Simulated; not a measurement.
# C4H9F3NV at 11 levels of theory: results, times and hardware

C4H9F3NV (SMILES CC(C)(C)[N]=[V]([F])([F])[F]) has 18 atoms, and is taken here as neutral and with spin multiplicity 1. A run at the CCSD(T)/def2-TZVPP level (438 basis functions) needed 1.7 min, on one NVIDIA H100 GPU and 4 threads of an AMD EPYC 7R13 (Zen 3). Every run below took under five minutes.

Neighbour distances include: V–F 1.74 Å, V–N 1.59 Å, C–N 1.43 Å, C–C 1.53 Å. Single points, computed with an electronic-structure code. Hardware for each run: one NVIDIA H100 GPU and 4 threads of an AMD EPYC 7R13 (Zen 3).

| Method | Basis | Energy (hartree) | Correlation energy (hartree) | HOMO–LUMO gap (eV) | Dipole (D) | Wall time | Notes |
| --- | --- | --- | --- | --- | --- | --- | --- |
| LDA | def2-TZVPP (438 functions) | −1450.63554 | – | 3.41 | – | 2.7 s |  |
| BLYP-D4 | def2-TZVPP (438 functions) | −1456.53300 | – | 3.44 | – | 3.6 s |  |
| B97M-V | def2-TZVPP (438 functions) | −1456.21590 | – | 3.81 | – | 6.0 s |  |
| r²SCAN-D4 | def2-TZVPP (438 functions) | −1456.30484 | – | 3.77 | 3.79 | 5.0 s | also forces |
| CAM-B3LYP-D4 | def2-TZVPP (438 functions) | −1456.40456 | – | 8.43 | – | 3.8 s |  |
| HSE06-D4 | def2-TZVPP (438 functions) | −1455.76285 | – | 5.11 | – | 5.0 s |  |
| PBE0-D4 | def2-TZVPP (438 functions) | −1455.79594 | – | 5.90 | – | 4.5 s |  |
| B2PLYP | def2-TZVPP (438 functions) | −1456.06304 | – | – | – | 6.0 s | 13 frozen orbitals |
| MP2 | def2-QZVPP (819 functions) | −1455.16191 | −2.49896 | – | – | 34 s | 13 frozen orbitals |
| RPA@PBE | def2-TZVPP (438 functions) | −1455.92097 | −3.46544 | – | – | 9.5 s | 13 frozen orbitals |
| CCSD(T) | def2-TZVPP (438 functions) | −1455.00805 | −2.38544 | – | – | 1.7 min | 13 frozen orbitals |

No ratio to LDA/def2-TZVPP is drawn for the higher levels, because of different settings or a GPU on a shared host.

The CCSD(T)/def2-TZVPP run was launched with `dft run in.yaml --threads 4 --pin off --events-out ev --progress --plain --max-ram 46080MiB --backend cuda --devices 0, --max-vram 37GiB`.

Each time is the wall time of a single run on a host shared with other jobs, which makes it rough. Other jobs may have used the GPU too. The times of the program are those of a development build of December 2026. Unless noted, its times include a search for a lower state from other starts. Results belong to these settings; their convergence is not shown here.
